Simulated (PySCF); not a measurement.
The cost of calculations on C4H9NO2

C4H9NO2 (SMILES CC(C)(C)[N+](=O)[O-]) has 16 atoms, and is taken here as neutral and with spin multiplicity 1. An NMR calculation at the B3LYP/pcSseg-1 level (164 basis functions) needed 12 s in PySCF, on 1 thread of an Intel Xeon 6975P-C (Granite Rapids). Every run below took under a minute.

Neighbour distances: N–O 1.21 Å, C–N 1.54 Å, C–C 1.52 Å, C–H 1.10 Å. NMR calculations, computed with PySCF 2.14.0 (with in-house routines). Settings: pcSseg-1 (164 functions); density fitting. Hardware for each run: 1 thread of an Intel Xeon 6975P-C (Granite Rapids).

Method   Mean C shielding (ppm)  Mean H shielding (ppm)  HOMO–LUMO gap (eV)  Wall time
B97-D    136.0                   29.89                   4.07                19 s
BP86     135.7                   29.76                   4.02                19 s
B3LYP    135.5                   29.88                   6.35                12 s
LC-ωPBE  146.7                   29.87                   12.23               23 s
ωB97X-D  141.7                   29.90                   10.75               15 s

On like hardware and at like settings, B3LYP took about 0.64 times as long as B97-D. A ratio under one can come from fewer iterations or a quieter host.

Each time is the wall time of a single run on a host shared with other jobs, which makes it rough. Results belong to these settings; their convergence is not shown here.
